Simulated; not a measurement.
# Ge2F3 at 8 levels of theory: results, times and hardware

Ge2F3 has 5 atoms, and is taken here as neutral and with spin multiplicity 4, which need not be its ground state. A run at the CCSD(T)/def2-SVP level (106 basis functions) finished in 38 s, on 4 threads of an Arm Neoverse V1, building on an earlier run. Every run below took under a minute.

Neighbour distances: Ge–Ge 2.38 Å, Ge–F 1.74 to 1.75 Å. Single points, computed with an electronic-structure code. Settings: unrestricted; no search from other starts. Each run used 4 threads of an Arm Neoverse V1.

| Method | Basis | Energy (hartree) | Correlation energy (hartree) | Wall time | Notes |
| --- | --- | --- | --- | --- | --- |
| PBE-D4 | def2-TZVP (189 functions) | −4452.78760 | – | 3.2 s | started from an earlier run |
| r²SCAN-D4 | def2-TZVP (189 functions) | −4453.55285 | – | 7.5 s | started from an earlier run |
| HF | STO-3G (51 functions) | −4397.55554 | – | 0.35 s |  |
| PBE0-D4 | def2-TZVP (189 functions) | −4452.87910 | – | 6.0 s | started from an earlier run |
| r²SCANh-D4 | def2-TZVP (189 functions) | −4453.51769 | – | 9.5 s | started from an earlier run |
| PBE-QIDH | def2-TZVP (189 functions) | −4452.17809 | – | 8.0 s | 21 frozen orbitals; started from an earlier run |
| MP2 | def2-TZVP (189 functions) | −4450.39927 | −1.17426 | 4.9 s | 21 frozen orbitals; started from an earlier run |
| CCSD(T) | def2-SVP (106 functions) | −4449.26601 | −0.96666 | 38 s | 21 frozen orbitals; started from an earlier run |

No ratio to PBE-D4/def2-TZVP is drawn for the higher levels, because of different settings or a start from an earlier run.

The CCSD(T)/def2-SVP run was launched with `dft run in.yaml --threads 4 --pin off --events-out ev --progress --plain --max-ram 4787MiB`.

Times are wall-clock times, each measured once on a shared host, where other jobs can slow it. The program was a development build of December 2026, and later builds may differ in speed. Results belong to these settings; their convergence is not shown here.
